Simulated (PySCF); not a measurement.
# Timings for C3H3O3: r²SCAN, PBE0 and more

C3H3O3 (SMILES O=C1OCC=[O+]1) has 9 atoms, and is taken here with a charge of +1 and with spin multiplicity 1. A run at the PBE0-D3(BJ)/def2-TZVP level (204 basis functions) finished in 7.1 s in PySCF, on 1 thread of an AMD EPYC 7B13 (Zen 3).

Neighbour distances: C–O 1.15 to 1.63 Å, C–C 1.48 Å, C–H 1.10 to 1.11 Å. Single points, run with PySCF 2.14.0 (with in-house routines). Settings: def2-TZVP (204 functions); density fitting. Each one ran with 1 thread of an AMD EPYC 7B13 (Zen 3).

| Method | Energy (hartree) | HOMO–LUMO gap (eV) | Wall time |
| --- | --- | --- | --- |
| r²SCAN-D3(BJ) | −341.43579 | 4.65 | 26 s |
| M06-2X | −341.46606 | 9.57 | 15 s |
| PBE0-D3(BJ) | −341.23596 | 6.86 | 7.1 s |
| TPSSh-D3(BJ) | −341.62021 | 5.44 | 15 s |

At the same numerical settings on the same kind of machine, TPSSh-D3(BJ) took about 0.56 times as long as r²SCAN-D3(BJ). A ratio under one can come from fewer iterations or a quieter host. No ratio to r²SCAN-D3(BJ) is drawn for PBE0-D3(BJ), since the runs differ in settings.

Each time is the wall time of a single run on a shared host, where other jobs can slow it. Results belong to these settings; their convergence is not shown here.
